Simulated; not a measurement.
# What PBE and CCSD(T) cost for CH7ClSi2

CH7ClSi2 has 11 atoms, and is taken here with a charge of +1 and with spin multiplicity 2. A run at the CCSD(T)/def2-SVP level (103 basis functions) finished in 2.8 min, on 1 thread of an Arm Neoverse V2. Every run below took under five minutes.

Neighbour distances: Si–Cl 2.06 Å, Si–C 1.86 to 1.88 Å, Si–H 1.48 to 1.49 Å, C–H 1.10 Å. Single points, run with an electronic-structure code. Settings: def2-SVP (103 functions); unrestricted. Hardware for each run: 1 thread of an Arm Neoverse V2.

| Method | Energy (hartree) | Correlation energy (hartree) | Wall time | Notes |
| --- | --- | --- | --- | --- |
| BLYP | −1080.76753 | – | 30 s |  |
| PBE | −1080.25871 | – | 32 s |  |
| r²SCAN | −1080.70499 | – | 70 s |  |
| HF | −1078.62306 | – | 33 s |  |
| B3LYP | −1080.86706 | – | 49 s |  |
| BHLYP | −1080.77140 | – | 31 s |  |
| PBE0 | −1080.35698 | – | 46 s |  |
| MP2 | −1079.08396 | −0.46090 | 32 s | 16 frozen orbitals |
| CCSD(T) | −1079.17358 | −0.55052 | 2.8 min | 16 frozen orbitals |

No ratio to PBE is drawn for the higher levels, because of different settings or searches for a lower state. MP2 gives 84 % of the correlation energy of CCSD(T). The T1 diagnostic reaches 0.050, so coupled cluster is less dependable here than usual.

The CCSD(T) run was launched with `dft run run.yaml --threads 1 --pin off --max-ram 2610MiB --events-out events.jsonl --progress --plain --runs-dir runs`.

Each time is the wall time of a single run on a shared host, where other jobs can slow it. The times of the program are those of a development build of December 2026. Unless noted, its times include a search for a lower state from other starts. Results belong to these settings; their convergence is not shown here.
